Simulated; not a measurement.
# Timings for C3H10AlB: r²SCAN, CCSD(T) and more

C3H10AlB (SMILES CB(C)[CH2][AlH2]) has 15 atoms, and is taken here as neutral and with spin multiplicity 1. A run at the CCSD(T)/def2-SVP level (124 basis functions) needed 12 s, on 2 threads of an Arm Neoverse V2. Every run below took under a minute.

Neighbour distances: Al–C 1.97 Å, B–C 1.54 to 1.58 Å, Al–H 1.59 Å, C–H 1.10 Å. Single points, computed with an electronic-structure code. Hardware for each run: 2 threads of an Arm Neoverse V2.

| Method | Basis | Energy (hartree) | Correlation energy (hartree) | HOMO–LUMO gap (eV) | Dipole (D) | Wall time | Notes |
| --- | --- | --- | --- | --- | --- | --- | --- |
| PBE0 | def2-SVPD (184 functions) | −387.14684 | – | 6.31 | 0.61 | 6.0 s | also forces |
| MP2 | def2-TZVPP (306 functions) | −386.81603 | −0.71744 | – | – | 6.9 s | 9 frozen orbitals |
| CCSD(T) | def2-SVP (124 functions) | −386.53515 | −0.67520 | – | – | 12 s | 9 frozen orbitals |

No ratio to PBE0/def2-SVPD is drawn for MP2/def2-TZVPP or CCSD(T)/def2-SVP, since the runs differ in settings.

Another geometry was used too. Neighbour distances: Al–C 2.00 Å, B–C 1.55 to 1.58 Å, Al–H 1.55 Å, C–H 1.09 to 1.10 Å. Single point, computed with an electronic-structure code. Settings: def2-SVP (124 functions); no search from other starts. r²SCAN-D4 took 2.2 s on 2 threads of an Arm Neoverse V2. Result: energy −387.31273 hartree.

The CCSD(T)/def2-SVP run was launched with `dft run input.yaml --threads 2 --pin off --max-ram 4350MiB --events-out events.jsonl --progress --plain --runs-dir runs`.

Times are wall-clock times, each measured once on a shared host, where other jobs can slow it. The times of the program are those of a development build of December 2026. Unless noted, its times include a search for a lower state from other starts. The results hold for the settings shown, and need not be converged.
